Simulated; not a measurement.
# CH7O3Si at 2 levels of theory: results, times and hardware

CH7O3Si (SMILES O.OC=[O+][SiH3]) has 12 atoms, and is taken here with a charge of +1 and with spin multiplicity 1. A run at the r²SCAN-D4/def2-SVP level (109 basis functions) took 2.2 s, on 2 threads of an Arm Neoverse V1. Every run below took under ten seconds.

Neighbour distances include: Si–O 1.75 Å, C–O 1.25 to 1.28 Å, Si–H 1.45 to 1.46 Å, O–H 0.97 to 0.98 Å. No bond of normal length joins CH5O2Si and H2O, which come within 2.13 Å. Single points, computed with an electronic-structure code. Each one ran with 2 threads of an Arm Neoverse V1.
- r²SCAN-D4 (def2-SVP, 109 functions; no search from other starts): 2.2 s; energy −556.77913 hartree
- HF (STO-3G, 36 functions): 0.18 s; energy −548.42569 hartree

No ratio is drawn from the two times, since the runs differ in settings.

The r²SCAN-D4/def2-SVP run was launched with `dft run input.yaml --threads 2 --pin off --max-ram 4350MiB --events-out events.jsonl --progress --plain --runs-dir runs`.

Each time is the wall time of a single run on a host shared with other jobs, which makes it rough. The program was a development build of December 2026, and later builds may differ in speed. Unless noted, its times include a search for a lower state from other starts. Results belong to these settings; their convergence is not shown here.
